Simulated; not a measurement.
# AlN2H2: results and run times by method

AlN2H2 (SMILES [NH2+]=[N][Al]) has 5 atoms, and is taken here with a charge of +1 and with spin multiplicity 3, which need not be its ground state. A run at the r²SCAN-D4/def2-SVP level (56 basis functions) finished in 4.5 s, on 1 thread of an Arm Neoverse N1. Every run below took under ten seconds.

Neighbour distances: Al–N 1.77 Å, N–N 1.29 Å, N–H 1.02 Å. Single points, computed with an electronic-structure code. Settings: unrestricted. Each one ran with 1 thread of an Arm Neoverse N1.

| Method | Basis | Energy (hartree) | Wall time | Notes |
| --- | --- | --- | --- | --- |
| r²SCAN-D4 | def2-SVP (56 functions) | −352.53683 | 4.5 s | no search from other starts |
| HF | STO-3G (21 functions) | −347.44668 | 0.28 s |  |

No cost ratio is given, since the runs differ in settings.

The r²SCAN-D4/def2-SVP run was launched with `dft run input.yaml --threads 1 --pin off --max-ram 2610MiB --events-out events.jsonl --progress --plain --runs-dir runs`.

Each time is the wall time of a single run on a host shared with other jobs, which makes it rough. The times of the program are those of a development build of December 2026. Unless noted, its times include a search for a lower state from other starts. Results belong to these settings; their convergence is not shown here.
